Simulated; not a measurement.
# K2Al2O3F2: results and run times by method

The system is a crystal of composition K2Al2O3F2. A run at the r²SCAN level (18 atoms, 4×4×4 k mesh) needed 1.7 min, on 1 thread of an Arm Neoverse V1.

Cell: 18 atoms, space group C2/m, edges of 7.041, 7.041 and 6.187 Å, angles of 91°, 91° and 72.1°, 16.21 Å³ per atom. Single points with forces, stress, populations and field gradients, run with an electronic-structure code. Settings: a 4×4×4 k mesh; no spin polarisation. Each run used 1 thread of an Arm Neoverse V1.

| Method | Basis | Gap (eV) | Pressure (GPa) | Largest force (eV/Å) | Wall time |
| --- | --- | --- | --- | --- | --- |
| PBE | PAW, 420 eV | 4.02 | −0.2 | 0.121 | 47 s |
| r²SCAN | PAW, 500 eV | 4.63 | −3.3 | 0.391 | 1.7 min |

No cost ratio is given, since the runs differ in settings.

The r²SCAN run was launched with `dft run input.yaml --threads 1 --pin off --max-ram 2560MiB --backend cpu --events-out ev --progress --plain --runs-dir out`.

Each time is the wall time of a single run on a host shared with other jobs, which makes it rough. The times of the program are those of a development build of December 2026. Gaps are read on the k mesh, which can miss the band edges. Results belong to these settings; their convergence is not shown here.
